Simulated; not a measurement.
# How long does HSE06 take for Ge23SiO48?

The system is a periodic cell of composition Ge23SiO48. A run at the HSE06 level (72 atoms, 1×1×1 k mesh) needed 14 s, on one NVIDIA GB200 GPU and 8 threads of an Arm Neoverse V2. Every run below took under a minute.

Cell: 72 atoms, space group Cmmm, edges of 8.837, 8.837 and 8.627 Å, angles of 90°, 9.36 Å³ per atom. Single point with forces, populations and analysis of states, computed with an electronic-structure code. Settings: plane waves to 420 eV with PAW; a 1×1×1 k mesh; no spin polarisation. HSE06 took 14 s on one NVIDIA GB200 GPU and 8 threads of an Arm Neoverse V2. Result: gap 3.67 eV, largest force 0.159 eV/Å.

Starting cell: 72 atoms, edges of 8.828, 8.828 and 8.616 Å, angles of 90°, 9.33 Å³ per atom. Relaxation of the atoms and part of the cell, computed with an electronic-structure code. Further output: populations. Settings: plane waves to 420 eV with PAW; a 1×1×1 shifted k mesh; no spin polarisation; symmetry off. PBEsol took 6.9 s on one NVIDIA GB200 GPU and 8 threads of an Arm Neoverse V2. Result: relaxed volume 9.36 Å³/atom, gap 2.96 eV.

The HSE06 run was launched with `dft run in.yaml --threads 8 --pin off --max-ram 118750MiB --runs-dir r --events-out ev --progress --plain --backend cuda --devices 0, --max-vram 170GiB`.

Each time is the wall time of a single run on a host shared with other jobs, which makes it rough. Other jobs may have used the GPU too. The times of the program are those of a development build of December 2026. Gaps are read on the k mesh, which can miss the band edges. The 1×1×1 mesh is coarse, and a denser one would cost more. Results belong to these settings; their convergence is not shown here.
